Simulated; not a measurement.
# Y31AlN32 at 2 levels of theory: results, times and hardware

The system is a supercell of composition Y31AlN32 with a charge of −1 per cell. A run at the r²SCAN level (64 atoms, 1×1×1 shifted k mesh) needed 9.3 s, on one NVIDIA GB300 GPU and 8 threads of an Arm Neoverse V2. Every run below took under a minute.

Cell: 64 atoms, edges of 9.713 Å, angles of 90°, 14.32 Å³ per atom. Single point with forces, populations and analysis of states, computed with an electronic-structure code. Settings: plane waves to 500 eV with PAW; a 1×1×1 shifted k mesh; spin-polarised; symmetry off. r²SCAN took 9.3 s on one NVIDIA GB300 GPU and 8 threads of an Arm Neoverse V2. Result: gap 0.04 eV, largest force 0.191 eV/Å, net moment 0.81 μB.

Starting cell: 64 atoms, edges of 9.713 Å, angles of 90°, 14.32 Å³ per atom. Its atoms' positions may differ from those above. Relaxation of the atoms, computed with an electronic-structure code. Further output: populations. Settings: plane waves to 420 eV with PAW; a 1×1×1 shifted k mesh; spin-polarised; symmetry off. PBEsol took 19 s on one NVIDIA GB300 GPU and 8 threads of an Arm Neoverse V2. Result: gap 0.02 eV, net moment 0.37 μB.

The r²SCAN run was launched with `dft run in.yaml --threads 8 --pin off --max-ram 118750MiB --runs-dir r --events-out ev --progress --plain --backend cuda --devices 0,`.

Times are wall-clock times, each measured once on a shared host, where other jobs can slow it. Other jobs may have used the GPU too. The times of the program are those of a development build of December 2026. With spin, its times can include a search for a lower state. Gaps lie between the cell's highest filled and lowest empty level on the k mesh. The results hold for the settings shown, and need not be converged.
